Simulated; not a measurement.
# C3H5In at 2 levels of theory: results, times and hardware

C3H5In (SMILES [CH2]1[CH]2[CH2][In]12) has 9 atoms, and is taken here as neutral and with spin multiplicity 3, which need not be its ground state. A run at the PBE0/def2-TZVPD level (212 basis functions) finished in 27 s, on 2 threads of an Intel Xeon at 2.5 GHz (Skylake/Cascade Lake). Every run below took under a minute.

Neighbour distances: In–C 2.57 Å, C–C 1.40 Å, C–H 1.09 to 1.10 Å. Single point, run with an electronic-structure code. Settings: def2-TZVPD (212 functions); unrestricted; core potential. PBE0 took 27 s on 2 threads of an Intel Xeon at 2.5 GHz (Skylake/Cascade Lake). Result: energy −307.25008 hartree.

Another geometry was used too. Neighbour distances: In–C 2.52 to 2.57 Å, C–C 1.40 Å, C–H 1.08 to 1.09 Å. Single point, run with an electronic-structure code. Settings: def2-SVP (93 functions); unrestricted; no search from other starts; core potential. r²SCAN-D4 took 5.7 s on 2 threads of an Intel Xeon at 2.5 GHz (Skylake/Cascade Lake). Result: energy −307.25072 hartree.

The PBE0/def2-TZVPD run was launched with `dft run input.yaml --threads 2 --pin off --max-ram 4350MiB --events-out events.jsonl --progress --plain --runs-dir runs`.

Each time is the wall time of a single run on a shared host, where other jobs can slow it. The times of the program are those of a development build of December 2026. Unless noted, its times include a search for a lower state from other starts. Results belong to these settings; their convergence is not shown here.
